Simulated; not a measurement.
# What HF and r²SCAN cost for KGeSiH3

KGeSiH3 (SMILES [SiH3][Ge][K]) has 6 atoms, and is taken here as neutral and with spin multiplicity 1. A run at the r²SCAN-D4/def2-SVP level (89 basis functions) took 11 s, on 2 threads of an Intel Xeon at 2.5 GHz (Skylake/Cascade Lake). Every run below took under a minute.

Neighbour distances: K–Ge 3.23 Å, Ge–Si 2.33 Å, Si–H 1.48 to 1.49 Å. Single points, run with an electronic-structure code. Hardware for each run: 2 threads of an Intel Xeon at 2.5 GHz (Skylake/Cascade Lake).

| Method | Basis | Energy (hartree) | Wall time | Notes |
| --- | --- | --- | --- | --- |
| r²SCAN-D4 | def2-SVP (89 functions) | −2967.67126 | 11 s | no search from other starts |
| HF | STO-3G (43 functions) | −2932.11701 | 2.4 s |  |

No cost ratio is given, since the runs differ in settings. A busy host probably lengthened the run of HF/STO-3G.

The r²SCAN-D4/def2-SVP run was launched with `dft run input.yaml --threads 2 --pin off --max-ram 4350MiB --events-out events.jsonl --progress --plain --runs-dir runs`.

Times are wall-clock times, each measured once on a host shared with other jobs, which makes it rough. The program was a development build of December 2026, and later builds may differ in speed. Unless noted, its times include a search for a lower state from other starts. Results belong to these settings; their convergence is not shown here.
